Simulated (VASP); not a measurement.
How long does r²SCAN take for Li3TeI?

The system is a crystal of composition Li3TeI. A run at the r²SCAN-D3(BJ) level (5 atoms, 6×6×6 k mesh) finished in 18 min in VASP, with 1 MPI rank on an AMD EPYC (Zen 5).

Cell: 5 atoms, space group Pm-3m, edges of 5.041 Å, angles of 90°, 25.61 Å³ per atom. Single points, computed with VASP 6.6.1. Settings: a 6×6×6 k mesh; no spin polarisation.

Method         Basis                       Gap (eV)  Pressure (GPa)  Wall time  Hardware                      Notes
PBE-D3(BJ)     PAW (I, Li_sv, Te), 750 eV  1.94      −0.2            70 s       1 MPI rank, Intel Xeon
r²SCAN-D3(BJ)  PAW (I, Li_sv, Te), 830 eV  2.46      0.7             18 min     1 MPI rank, AMD EPYC (Zen 5)  symmetry off

No cost ratio is given, since the runs differ in hardware and settings. The time of r²SCAN-D3(BJ) includes a first step with PBE, which took 4.0 min.

Each step of the r²SCAN-D3(BJ) run was launched with:
    mpirun -np 1 vasp_std > vasp.out

Each time is the wall time of a single run on a host shared with other jobs, which makes it rough. Gaps are read on the k mesh, which can miss the band edges. The results hold for the settings shown, and need not be converged.
